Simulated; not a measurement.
# What PBE and CCSD cost for MoNH2O2F

MoNH2O2F (SMILES [NH2][Mo](=[O])(=[O])[F]) has 7 atoms, and is taken here as neutral and with spin multiplicity 3, which need not be its ground state. A run at the CCSD/def2-SVP level (97 basis functions) finished in 6.6 min, on 1 thread of an Arm Neoverse V2. Every run below took under ten minutes.

Neighbour distances: Mo–F 1.85 Å, Mo–O 1.67 Å, Mo–N 1.91 Å, N–H 1.01 Å. Single points, run with an electronic-structure code. Settings: def2-SVP (97 functions); unrestricted; core potential. Hardware for each run: 1 thread of an Arm Neoverse V2.
- PBE: 61 s; energy −373.96367 hartree
- SVWN5: 39 s; energy −371.99198 hartree
- HF: 54 s; energy −372.02913 hartree
- MP2 (4 frozen orbitals): 54 s; energy −373.06731 hartree, correlation energy −1.03819 hartree
- CCSD (4 frozen orbitals): 6.6 min; energy −373.08580 hartree, correlation energy −1.05667 hartree

No ratio to PBE is drawn for MP2 or CCSD, because of different settings or searches for a lower state. ⟨S²⟩ of the unrestricted determinant reaches 2.30, against 2.00 for a pure spin state. MP2 gives 98 % of the correlation energy of CCSD.

The CCSD run was launched with `dft run molecule.yaml --threads 1 --pin off --max-ram 2610MiB --events-out events.jsonl --progress --plain --runs-dir runs`.

Each time is the wall time of a single run on a shared host, where other jobs can slow it. The program was a development build of December 2026, and later builds may differ in speed. Unless noted, its times include a search for a lower state from other starts. The results hold for the settings shown, and need not be converged.
